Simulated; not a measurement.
# What PBE and CCSD(T) cost for BSiH4S

BSiH4S has 7 atoms, and is taken here as neutral and with spin multiplicity 2. A run at the CCSD(T)/def2-TZVPP level (171 basis functions) took 91 s, on 2 threads of an Arm Neoverse V1. Every run below took under five minutes.

Neighbour distances include: B–S 1.78 Å, B–Si 1.93 Å, S–H 1.34 Å, Si–H 1.48 Å. Single points, computed with an electronic-structure code. Settings: def2-TZVPP (171 functions); unrestricted. Each one ran with 2 threads of an Arm Neoverse V1.

| Method | Energy (hartree) | Correlation energy (hartree) | Wall time | Notes |
| --- | --- | --- | --- | --- |
| PBE-D4 | −714.57272 | – | 3.3 s |  |
| r²SCAN-D4 | −714.86618 | – | 8.5 s |  |
| B3LYP-D4 | −714.99137 | – | 5.0 s |  |
| PBE0-D4 | −714.64070 | – | 5.0 s |  |
| ωB97M-V | −714.86397 | – | 16 s |  |
| CCSD(T) | −713.93820 | −0.45704 | 91 s | 11 frozen orbitals |

No ratio to PBE-D4 is drawn for the higher levels, because of different settings or searches for a lower state.

The CCSD(T) run was launched with `dft run in.yaml --threads 2 --pin off --events-out ev --progress --plain --max-ram 4352MiB`.

Each time is the wall time of a single run on a shared host, where other jobs can slow it. The program was a development build of December 2026, and later builds may differ in speed. Unless noted, its times include a search for a lower state from other starts. The results hold for the settings shown, and need not be converged.
